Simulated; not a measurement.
# SnSi2NH at 2 levels of theory: results, times and hardware

SnSi2NH (SMILES N1=[Si]=[Sn]=[SiH]1) has 5 atoms, and is taken here as neutral and with spin multiplicity 1. A run at the r²SCAN-D4/def2-SVP level (81 basis functions) needed 0.77 s, on 2 threads of an Intel Xeon 6975P-C (Granite Rapids). Every run below took under ten seconds.

Neighbour distances: Sn–Si 2.46 to 2.70 Å, Si–N 1.69 to 1.70 Å, Si–H 1.46 Å. Single points, computed with an electronic-structure code. Each run used 2 threads of an Intel Xeon 6975P-C (Granite Rapids).

| Method | Basis | Energy (hartree) | HOMO–LUMO gap (eV) | Wall time | Notes |
| --- | --- | --- | --- | --- | --- |
| r²SCAN-D4 | def2-SVP (81 functions) | −848.36497 | 1.18 | 0.77 s | no search from other starts; core potential |
| HF | STO-3G (51 functions) | −6588.68654 | – | 0.46 s |  |

No cost ratio is given, since the runs differ in settings.

The r²SCAN-D4/def2-SVP run was launched with `dft run input.yaml --threads 2 --pin off --max-ram 4350MiB --events-out events.jsonl --progress --plain --runs-dir runs`.

Times are wall-clock times, each measured once on a host shared with other jobs, which makes it rough. The times of the program are those of a development build of December 2026. Unless noted, its times include a search for a lower state from other starts. The results hold for the settings shown, and need not be converged.
